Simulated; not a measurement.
# How long does r²SCAN take for Ge12S12?

The system is a slab of composition Ge12S12. A relaxation of the atoms at the r²SCAN level (24 atoms, 8×3×1 k mesh) took 35 min, on 4 threads of an Intel Xeon Platinum 8488C (Sapphire Rapids).

Starting cell: 24 atoms, edges of 4.094, 10.227 and 25.111 Å, angles of 90°. Relaxation of the atoms, computed with an electronic-structure code. Settings: plane waves to 420 eV with PAW (an earlier set); a 6×4×1 k mesh; no spin polarisation. LDA took 6.5 min on 4 threads of an Intel Xeon at 2.6 GHz (Ice Lake). Result: gap 0.92 eV.

Another structure of this composition, at the start: 24 atoms, edges of 3.590, 11.748 and 26.503 Å, angles of 90°. Relaxation of the atoms, computed with an electronic-structure code. Further output: fields on a grid. Settings: plane waves to 500 eV with PAW; an 8×3×1 k mesh; no spin polarisation. r²SCAN took 35 min on 4 threads of an Intel Xeon Platinum 8488C (Sapphire Rapids). Result: no gap.

The r²SCAN run was launched with `dft run input.yaml --threads 4 --pin off --max-ram 10240MiB --backend cpu --events-out ev --progress --plain --runs-dir out`.

Times are wall-clock times, each measured once on a shared host, where other jobs can slow it. The program was a development build of December 2026, and later builds may differ in speed. Gaps lie between the cell's highest filled and lowest empty level on the k mesh. Results belong to these settings; their convergence is not shown here.
